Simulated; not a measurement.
# The cost of calculations on Ga2Cl6

Ga2Cl6 has 8 atoms, and is taken here as neutral and with spin multiplicity 1. A run at the CCSD(T)/def2-SVP level (172 basis functions) took 66 s, on 4 threads of an Arm Neoverse V1, building on an earlier run. Every run below took under five minutes.

Neighbour distances: Ga–Cl 2.16 to 2.72 Å, Cl–Cl 2.23 to 2.55 Å. Single points, computed with an electronic-structure code. Settings: no search from other starts. Hardware for each run: 4 threads of an Arm Neoverse V1.

| Method | Basis | Energy (hartree) | Correlation energy (hartree) | HOMO–LUMO gap (eV) | Dipole (D) | Wall time | Notes |
| --- | --- | --- | --- | --- | --- | --- | --- |
| PBE-D4 | def2-TZVP (318 functions) | −6609.53810 | – | 2.17 | 5.31 | 7.0 s | started from an earlier run; also forces |
| r²SCAN-D4 | def2-TZVP (318 functions) | −6611.02161 | – | 2.45 | – | 15 s | started from an earlier run |
| HF | STO-3G (90 functions) | −6529.40472 | – | 8.84 | – | 2.8 s |  |
| HSE06-D4 | def2-TZVP (318 functions) | −6609.76963 | – | 3.32 | – | 15 s | started from an earlier run |
| PBE0-D4 | def2-TZVP (318 functions) | −6609.81555 | – | 4.08 | – | 20 s | started from an earlier run |
| ωB97X-V | def2-TZVP (318 functions) | −6610.43367 | – | 8.26 | – | 32 s | started from an earlier run |
| B2PLYP | def2-TZVP (318 functions) | −6609.70178 | – | – | – | 22 s | 48 frozen orbitals; started from an earlier run |
| MP2 | def2-TZVP (318 functions) | −6605.32870 | −1.56201 | – | – | 20 s | 48 frozen orbitals; started from an earlier run |
| CCSD(T) | def2-SVP (172 functions) | −6603.63393 | −1.30198 | – | – | 66 s | 48 frozen orbitals; started from an earlier run |

No ratio to PBE-D4/def2-TZVP is drawn for the higher levels, since the runs differ in settings.

The CCSD(T)/def2-SVP run was launched with `dft run in.yaml --threads 4 --pin off --events-out ev --progress --plain --max-ram 4787MiB`.

Times are wall-clock times, each measured once on a shared host, where other jobs can slow it. The program was a development build of December 2026, and later builds may differ in speed. The results hold for the settings shown, and need not be converged.
